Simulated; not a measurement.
# The cost of calculations on CH5LiSn

CH5LiSn (SMILES [Li][SnH2][CH3]) has 8 atoms, and is taken here as neutral and with spin multiplicity 1. A run at the CCSD(T)/def2-TZVPP level (170 basis functions) finished in 50 s, on 2 threads of an Arm Neoverse V1.

Neighbour distances: Sn–C 2.18 Å, Li–Sn 2.63 Å, Sn–H 1.74 Å, C–H 1.09 Å. Single points, computed with an electronic-structure code. Settings: def2-TZVPP (170 functions); core potential. Each one ran with 2 threads of an Arm Neoverse V1.

| Method | Energy (hartree) | Correlation energy (hartree) | HOMO–LUMO gap (eV) | Wall time | Notes |
| --- | --- | --- | --- | --- | --- |
| PBE-D4 | −262.84648 | – | – | 1.9 s |  |
| r²SCAN-D4 | −262.98404 | – | – | 3.8 s |  |
| B3LYP-D4 | −263.03252 | – | – | 2.1 s |  |
| PBE0-D4 | −262.87177 | – | 3.88 | 2.4 s |  |
| ωB97M-V | −262.84226 | – | – | 8.5 s |  |
| CCSD(T) | −262.18564 | −0.60761 | – | 50 s | 5 frozen orbitals |

With matching settings and hardware, r²SCAN-D4 took about 1.9 times as long as PBE-D4, ωB97M-V about 4.4 times and CCSD(T) about 25 times.

The CCSD(T) run was launched with `dft run in.yaml --threads 2 --pin off --events-out ev --progress --plain --max-ram 4352MiB`.

Each time is the wall time of a single run on a host shared with other jobs, which makes it rough. The program was a development build of December 2026, and later builds may differ in speed. Unless noted, its times include a search for a lower state from other starts. The results hold for the settings shown, and need not be converged.
